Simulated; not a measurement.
How long does r²SCAN take for C2H3BO?

C2H3BO has 7 atoms, and is taken here as neutral and with spin multiplicity 1. A geometry optimisation at the r²SCAN-D4/def2-SVP level (71 basis functions) finished in 10 s, on 2 threads of an AMD EPYC 9R45 (Zen 5). Every run below took under a minute.

Neighbour distances at the start include: C–O 1.29 Å, B–O 1.33 Å, C–C 1.20 Å, C–H 1.05 to 1.09 Å. Geometry optimisation, run with an electronic-structure code. Settings: def2-SVP (71 functions). r²SCAN-D4 took 10 s on 2 threads of an AMD EPYC 9R45 (Zen 5). Result: energy −177.77509 hartree, dipole 0.53 D.

Neighbour distances at the start include: C–O 1.30 Å, B–O 1.37 Å, C–C 1.20 Å, C–H 1.06 Å. Geometry optimisation, run with an electronic-structure code. Settings: def2-SVP (71 functions). PBE-D4 took 28 s on 2 threads of an Intel Xeon Platinum 8259CL (Cascade Lake). Result: energy −177.69365 hartree, dipole 1.64 D.

The r²SCAN-D4 run was launched with:
    dft run input.yaml --threads 2 --pin off --max-ram 3072MiB --backend cpu --events-out ev --progress --plain --runs-dir out

Each time is the wall time of a single run on a host shared with other jobs, which makes it rough. The times of the program are those of a development build of December 2026. Unless noted, its times include a search for a lower state from other starts. Results belong to these settings; their convergence is not shown here.
